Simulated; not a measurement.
# The cost of calculations on C18H14O6S3

C18H14O6S3 has 41 atoms, and is taken here with a charge of +1 and with spin multiplicity 2. A run at the PBE0-D4/def2-TZVP level (939 basis functions) finished in 13 s, on one NVIDIA H100 GPU and 2 threads of an AMD EPYC 7R13 (Zen 3). Every run below took under a minute.

Neighbour distances: C–S 1.73 to 1.75 Å, C–O 1.36 to 1.43 Å, C–C 1.38 to 1.52 Å, C–H 1.09 to 1.11 Å. Single points, computed with an electronic-structure code. Settings: def2-TZVP (939 functions); unrestricted; no search from other starts; density fitting. Each one ran with one NVIDIA H100 GPU and 2 threads of an AMD EPYC 7R13 (Zen 3).
- PBE-D4 (started from an earlier run): 11 s; energy −2338.68254 hartree
- PBE0-D4: 13 s; energy −2338.79402 hartree

No cost ratio is given, since the runs differ in settings.

The PBE0-D4 run was launched with `dft run in.yaml --threads 2 --pin off --events-out ev --progress --plain --max-ram 32768MiB --backend cuda --devices 0, --max-vram 18GiB`.

Each time is the wall time of a single run on a host shared with other jobs, which makes it rough. Other jobs may have used the GPU too. The times of the program are those of a development build of December 2026. Results belong to these settings; their convergence is not shown here.
